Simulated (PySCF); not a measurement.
# The cost of calculations on C6H8O3

C6H8O3 (SMILES COC(=O)C1=COCC1) has 17 atoms, and is taken here as neutral and with spin multiplicity 1. An NMR calculation at the B97-2/pcSseg-1 level (193 basis functions) took 30 s in PySCF, on 1 thread of an Arm Neoverse V1. Every run below took under a minute.

Neighbour distances: C–O 1.21 to 1.44 Å, C–C 1.34 to 1.54 Å, C–H 1.08 to 1.09 Å. NMR calculations, run with PySCF 2.14.0 (with in-house routines). Settings: pcSseg-1 (193 functions); density fitting. Each run used 1 thread of an Arm Neoverse V1.

| Method | Mean C shielding (ppm) | Mean H shielding (ppm) | HOMO–LUMO gap (eV) | Wall time | Notes |
| --- | --- | --- | --- | --- | --- |
| PW91 | 79.8 | 27.23 | 3.70 | 26 s | continuum solvent, chloroform |
| B97-2 | 85.4 | 27.40 | 5.47 | 30 s | continuum solvent, acetone |

No cost ratio is given, since the runs differ in settings.

Each time is the wall time of a single run on a shared host, where other jobs can slow it. Results belong to these settings; their convergence is not shown here.
